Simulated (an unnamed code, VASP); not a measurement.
# Timings for La4O6: r²SCAN

The system is a slab of composition La4O6. A run at the r²SCAN+rVV10 level (10 atoms, 12×12×1 k mesh) finished in 20 s in the unnamed code, on 4 threads of an AMD EPYC 9R45 (Zen 5).

Starting cell: 10 atoms, edges of 3.940, 3.940 and 25.577 Å, angles of 90°, 90° and 120°. Relaxation of the atoms, computed with VASP 6.6.1. Settings: plane waves to 520 eV with PAW (La, O); a 9×9×1 k mesh; no spin polarisation; PBE. Result: gap 4.06 eV.

Another structure of this composition: 10 atoms, edges of 3.920, 3.920 and 29.385 Å, angles of 90°, 90° and 120°. Single point with forces and fields on a grid, computed with the unnamed code. Settings: plane waves to 500 eV with PAW (an earlier set); a 12×12×1 k mesh; no spin polarisation. r²SCAN+rVV10 took 20 s on 4 threads of an AMD EPYC 9R45 (Zen 5). Result: gap 4.42 eV, largest force 0.016 eV/Å.

The r²SCAN+rVV10 run was launched with `dft run input.yaml --threads 4 --pin off --max-ram 11264MiB --backend cpu --events-out ev --progress --plain --runs-dir out`.

Times are wall-clock times, each measured once on a host shared with other jobs, which makes it rough. The unnamed code was a development build of December 2026, and later builds may differ in speed. Gaps lie between the cell's highest filled and lowest empty level on the k mesh. Results belong to these settings; their convergence is not shown here.
